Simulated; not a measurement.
# Si2S2 at 6 levels of theory: results, times and hardware

Si2S2 has 4 atoms, and is taken here as neutral and with spin multiplicity 1. A run at the CCSD(T)/def2-TZVPP level (168 basis functions) needed 3.1 s, on 4 threads of an Arm Neoverse V2, building on an earlier run.

Neighbour distances: S–S 2.06 Å, Si–S 2.29 Å, Si–Si 2.39 Å. Single points, computed with an electronic-structure code. Settings: no search from other starts; started from an earlier run. Hardware for each run: 4 threads of an Arm Neoverse V2.

| Method | Basis | Energy (hartree) | Correlation energy (hartree) | HOMO–LUMO gap (eV) | Dipole (D) | Wall time | Notes |
| --- | --- | --- | --- | --- | --- | --- | --- |
| PBE-D4 | def2-TZVP (148 functions) | −1374.81840 | – | 2.16 | 0.10 | 0.95 s | also forces |
| revPBE-D4 | def2-TZVP (148 functions) | −1375.19507 | – | 2.19 | – | 0.85 s |  |
| r²SCAN-D4 | def2-TZVP (148 functions) | −1375.32278 | – | 2.47 | – | 2.1 s |  |
| PBE0-D4 | def2-TZVP (148 functions) | −1374.92107 | – | 4.07 | – | 0.90 s |  |
| ωB97X-V | def2-TZVP (148 functions) | −1375.19705 | – | 8.38 | – | 2.5 s |  |
| CCSD(T) | def2-TZVPP (168 functions) | −1373.58212 | −0.62870 | – | – | 3.1 s | 20 frozen orbitals |

No ratio to PBE-D4/def2-TZVP is drawn for the higher levels, since the runs differ in settings.

The CCSD(T)/def2-TZVPP run was launched with `dft run in.yaml --threads 4 --pin off --events-out ev --progress --plain --max-ram 3916MiB`.

Times are wall-clock times, each measured once on a host shared with other jobs, which makes it rough. The times of the program are those of a development build of December 2026. Results belong to these settings; their convergence is not shown here.
